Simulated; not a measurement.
# What HF and r²SCAN cost for CH5NOS

CH5NOS (SMILES CS(N)=O) has 9 atoms, and is taken here as neutral and with spin multiplicity 1. A run at the r²SCAN-D4/def2-SVP level (85 basis functions) took 1.2 s, on 2 threads of an Arm Neoverse V2.

Neighbour distances include: S–O 1.46 Å, N–S 1.74 Å, C–S 1.84 Å, N–H 1.01 Å. Single points, run with an electronic-structure code. Each run used 2 threads of an Arm Neoverse V2.

| Method | Basis | Energy (hartree) | Wall time | Notes |
| --- | --- | --- | --- | --- |
| r²SCAN-D4 | def2-SVP (85 functions) | −568.84878 | 1.2 s | no search from other starts |
| HF | STO-3G (29 functions) | −560.87561 | 0.10 s |  |

No cost ratio is given, since the runs differ in settings.

The r²SCAN-D4/def2-SVP run was launched with `dft run input.yaml --threads 2 --pin off --max-ram 4350MiB --events-out events.jsonl --progress --plain --runs-dir runs`.

Each time is the wall time of a single run on a shared host, where other jobs can slow it. The times of the program are those of a development build of December 2026. Unless noted, its times include a search for a lower state from other starts. The results hold for the settings shown, and need not be converged.
